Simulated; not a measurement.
The cost of calculations on Ga2P2H

Ga2P2H (SMILES [P-]1[Ga]2[PH][Ga]12) has 5 atoms, and is taken here with a charge of −1 and with spin multiplicity 1. A run at the CCSD(T)/def2-SVPD level (132 basis functions) finished in 14 s, on 2 threads of an Intel Xeon 6975P-C (Granite Rapids). Every run below took under a minute.

Neighbour distances: Ga–Ga 2.92 Å, Ga–P 2.33 to 2.48 Å, P–H 1.45 Å. Single points, run with an electronic-structure code. Each one ran with 2 threads of an Intel Xeon 6975P-C (Granite Rapids).

Method   Basis                        Energy (hartree)  Correlation energy (hartree)  HOMO–LUMO gap (eV)  Wall time  Notes
PBE0     def2-TZVPD (203 functions)   −4532.37616       –                             2.75                5.7 s      also forces
MP2      def2-TZVPPD (221 functions)  −4529.39691       −0.77008                      –                   10 s       28 frozen orbitals
CCSD(T)  def2-SVPD (132 functions)    −4528.63473       −0.73168                      –                   14 s       28 frozen orbitals

No ratio to PBE0/def2-TZVPD is drawn for MP2/def2-TZVPPD or CCSD(T)/def2-SVPD, since the runs differ in settings.

The CCSD(T)/def2-SVPD run was launched with:
    dft run input.yaml --threads 2 --pin off --max-ram 4350MiB --events-out events.jsonl --progress --plain --runs-dir runs

Each time is the wall time of a single run on a host shared with other jobs, which makes it rough. The times of the program are those of a development build of December 2026. Unless noted, its times include a search for a lower state from other starts. Results belong to these settings; their convergence is not shown here.
